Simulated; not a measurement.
C5H9BOSi at 2 levels of theory: results, times and hardware

C5H9BOSi (SMILES COC1=CB([SiH3])C=C1) has 17 atoms, and is taken here as neutral and with spin multiplicity 1. A run at the r²SCAN-D4/def2-SVP level (161 basis functions) finished in 4.5 s, on 2 threads of an Arm Neoverse V1. Every run below took under ten seconds.

Neighbour distances include: B–Si 1.95 Å, C–O 1.34 to 1.41 Å, C–C 1.33 to 1.49 Å, B–C 1.54 to 1.60 Å. Single points, computed with an electronic-structure code. Hardware for each run: 2 threads of an Arm Neoverse V1.

Method     Basis                     Energy (hartree)  HOMO–LUMO gap (eV)  Wall time  Notes
r²SCAN-D4  def2-SVP (161 functions)  −584.93196        1.93                4.5 s      no search from other starts
HF         STO-3G (53 functions)     −576.02523        –                   0.40 s

No ratio is drawn from the two times, since the runs differ in settings.

The r²SCAN-D4/def2-SVP run was launched with:
    dft run input.yaml --threads 2 --pin off --max-ram 5220MiB --events-out events.jsonl --progress --plain --runs-dir runs

Times are wall-clock times, each measured once on a shared host, where other jobs can slow it. The program was a development build of December 2026, and later builds may differ in speed. Unless noted, its times include a search for a lower state from other starts. The results hold for the settings shown, and need not be converged.
